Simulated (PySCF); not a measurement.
# What PBE and B3LYP cost for C3H5FGe

C3H5FGe (SMILES C#[C][GeH2][CH2]F) has 10 atoms, and is taken here as neutral and with spin multiplicity 1. An NMR calculation at the B3LYP/pcSseg-2 level (277 basis functions) needed 43 s in PySCF, on 1 thread of an Intel Xeon Platinum 8259CL (Cascade Lake). Every run below took under five minutes.

Neighbour distances include: Ge–C 1.90 to 1.97 Å, C–F 1.37 Å, C–C 1.22 Å, Ge–H 1.54 Å. NMR calculations, run with PySCF 2.14.0 (with in-house routines). Settings: pcSseg-2 (277 functions); density fitting. Hardware for each run: 1 thread of an Intel Xeon Platinum 8259CL (Cascade Lake).
- OPBE: 75 s; mean C shielding 97.5 ppm, mean H shielding 27.05 ppm, HOMO–LUMO gap 5.90 eV
- PBE: 74 s; mean C shielding 89.4 ppm, mean H shielding 26.96 ppm, HOMO–LUMO gap 5.79 eV
- B3LYP: 43 s; mean C shielding 89.5 ppm, mean H shielding 27.27 ppm, HOMO–LUMO gap 7.49 eV
- LC-ωPBE: 83 s; mean C shielding 94.2 ppm, mean H shielding 27.28 ppm, HOMO–LUMO gap 12.83 eV
- PBE0: 48 s; mean C shielding 93.9 ppm, mean H shielding 27.13 ppm, HOMO–LUMO gap 7.95 eV

With matching settings and hardware, PBE0 took about 0.64 times as long as PBE. A ratio under one can come from fewer iterations or a quieter host.

Times are wall-clock times, each measured once on a shared host, where other jobs can slow it. The results hold for the settings shown, and need not be converged.
